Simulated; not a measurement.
# TiGeO3: results and run times by method

The system is a crystal of composition TiGeO3. A run at the HSE06 level (10 atoms, 4×4×4 k mesh) needed 11 min, on 4 threads of an Intel Xeon at 2.5 GHz (Skylake/Cascade Lake).

Cell: 10 atoms, space group R-3, edges of 7.066 Å, angles of 41.1°, 13.79 Å³ per atom. Single points with forces, stress and bands on a path, computed with an electronic-structure code. Settings: no spin polarisation. Each one ran with 4 threads of an Intel Xeon at 2.5 GHz (Skylake/Cascade Lake).
- PBE (plane waves to 420 eV with PAW; 6×6×6 mesh): 18 s; gap 1.09 eV, pressure 5.4 GPa, largest force 0.410 eV/Å
- r²SCAN (plane waves to 500 eV with PAW; 6×6×6 mesh): 26 s; gap 1.25 eV, pressure 1.0 GPa, largest force 0.021 eV/Å
- HSE06 (plane waves to 420 eV with PAW; 4×4×4 mesh): 11 min; gap 1.92 eV, pressure 0.1 GPa, largest force 0.324 eV/Å
- PBE0 (plane waves to 420 eV with PAW; 4×4×4 mesh): 11 min; gap 2.63 eV, pressure 0.1 GPa, largest force 0.344 eV/Å

No ratio to PBE is drawn for r²SCAN, HSE06 or PBE0, since the runs differ in settings.

Starting cell: 10 atoms, space group R-3, edges of 7.057 Å, angles of 41.7°, 14.05 Å³ per atom. Relaxation of cell and atoms, run with an electronic-structure code. Settings: plane waves to 500 eV with PAW; a 6×6×6 k mesh; no spin polarisation. r²SCAN+rVV10 took 6.9 min on 4 threads of an Intel Xeon at 2.5 GHz (Skylake/Cascade Lake). Result: relaxed volume 13.79 Å³/atom, gap 1.24 eV.

The HSE06 run was launched with `dft run input.yaml --threads 4 --pin off --max-ram 6451MiB --backend cpu --events-out ev --progress --plain --runs-dir out`.

Each time is the wall time of a single run on a host shared with other jobs, which makes it rough. The times of the program are those of a development build of December 2026. Gaps are read on the k mesh, which can miss the band edges. The results hold for the settings shown, and need not be converged.
